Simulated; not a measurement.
# How long does r²SCAN take for InSi2H3I?

InSi2H3I (SMILES [H].[H].[Si][SiH][I][In]) has 7 atoms, and is taken here as neutral and with spin multiplicity 2. A run at the r²SCAN-D4/def2-SVP level (103 basis functions) took 13 s, on 2 threads of an AMD EPYC (Zen 3). Every run below took under a minute.

Neighbour distances: In–I 3.14 Å, Si–I 2.58 Å, Si–Si 2.23 Å, Si–H 1.47 Å. No bond of normal length joins InSi2HI, H and H, which come within 2.04 Å. Single points, computed with an electronic-structure code. Settings: unrestricted. Each run used 2 threads of an AMD EPYC (Zen 3).
- r²SCAN-D4 (def2-SVP, 103 functions; no search from other starts; core potential): 13 s; energy −1068.49217 hartree
- HF (STO-3G, 75 functions): 25 s; energy −13106.28185 hartree

No cost ratio is given, since the runs differ in settings. ⟨S²⟩ of the unrestricted determinant reaches 0.93, against 0.75 for a pure spin state.

The r²SCAN-D4/def2-SVP run was launched with `dft run input.yaml --threads 2 --pin off --max-ram 4350MiB --events-out events.jsonl --progress --plain --runs-dir runs`.

Each time is the wall time of a single run on a host shared with other jobs, which makes it rough. The times of the program are those of a development build of December 2026. Unless noted, its times include a search for a lower state from other starts. The results hold for the settings shown, and need not be converged.
